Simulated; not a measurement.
# Timings for LaBiSe3: PBE and r²SCAN

The system is a crystal of composition LaBiSe3. A run at the r²SCAN level (10 atoms, 12×12×2 k mesh) needed 1.9 min, on 1 thread of an Intel Xeon Platinum 8488C (Sapphire Rapids).

Cell: 10 atoms, space group P-3m1, edges of 4.339, 4.339 and 20.486 Å, angles of 90°, 90° and 120°, 33.41 Å³ per atom. Single points with forces and stress, computed with an electronic-structure code. Settings: no spin polarisation. Each one ran with 1 thread of an Intel Xeon Platinum 8488C (Sapphire Rapids).
- PBE (plane waves to 420 eV with PAW; 6×6×1 mesh): 10 s; gap 0.60 eV, pressure 0.0 GPa, largest force 0.032 eV/Å
- r²SCAN (plane waves to 500 eV with PAW; 12×12×2 mesh): 1.9 min; gap 0.84 eV, pressure −0.7 GPa, largest force 0.149 eV/Å

No cost ratio is given, since the runs differ in settings.

The r²SCAN run was launched with `dft run input.yaml --threads 1 --pin off --max-ram 2560MiB --backend cpu --events-out ev --progress --plain --runs-dir out`.

Each time is the wall time of a single run on a host shared with other jobs, which makes it rough. The times of the program are those of a development build of December 2026. Gaps are read on the k mesh, which can miss the band edges. The results hold for the settings shown, and need not be converged.
